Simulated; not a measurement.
# Timings for C2H6OSi2: PBE, CCSD(T) and more

C2H6OSi2 (SMILES O[SiH]1C=C1[SiH3]) has 11 atoms, and is taken here as neutral and with spin multiplicity 1. A run at the CCSD(T)/def2-TZVPP level (261 basis functions) finished in 2.7 min, on 4 threads of an Arm Neoverse V1. Every run below took under five minutes.

Neighbour distances include: Si–O 1.64 Å, Si–C 1.78 to 1.85 Å, C–C 1.35 Å, Si–H 1.47 to 1.49 Å. Single points, run with an electronic-structure code. Each one ran with 4 threads of an Arm Neoverse V1.

| Method | Basis | Energy (hartree) | Correlation energy (hartree) | HOMO–LUMO gap (eV) | Dipole (D) | Wall time | Notes |
| --- | --- | --- | --- | --- | --- | --- | --- |
| PBE-D4 | def2-TZVPP (261 functions) | −733.61310 | – | 3.93 | 1.20 | 2.9 s | also forces |
| r²SCAN-D4 | def2-TZVPP (261 functions) | −733.95965 | – | 4.35 | 1.23 | 5.5 s | also forces |
| PBE0-D4 | def2-TZVPP (261 functions) | −733.67894 | – | 6.14 | – | 3.7 s |  |
| ωB97M-V | def2-TZVPP (261 functions) | −733.99329 | – | 10.40 | 1.20 | 14 s | also forces |
| ωB97X-V | def2-TZVPP (261 functions) | −733.95492 | – | 10.68 | – | 9.5 s |  |
| B2PLYP | def2-TZVPP (261 functions) | −733.73406 | – | – | – | 6.5 s | 13 frozen orbitals |
| MP2 | def2-QZVPP (491 functions) | −732.90418 | −0.84753 | – | – | 26 s | 13 frozen orbitals |
| CCSD(T) | def2-TZVPP (261 functions) | −732.89943 | −0.86811 | – | – | 2.7 min | 13 frozen orbitals |

On like hardware and at like settings, r²SCAN-D4/def2-TZVPP took about 1.9 times as long as PBE-D4/def2-TZVPP, and ωB97M-V/def2-TZVPP about 4.6 times. No ratio to PBE-D4/def2-TZVPP is drawn for the other higher levels, since the runs differ in settings.

The CCSD(T)/def2-TZVPP run was launched with `dft run in.yaml --threads 4 --pin off --events-out ev --progress --plain --max-ram 10444MiB`.

Each time is the wall time of a single run on a shared host, where other jobs can slow it. The program was a development build of December 2026, and later builds may differ in speed. Unless noted, its times include a search for a lower state from other starts. The results hold for the settings shown, and need not be converged.
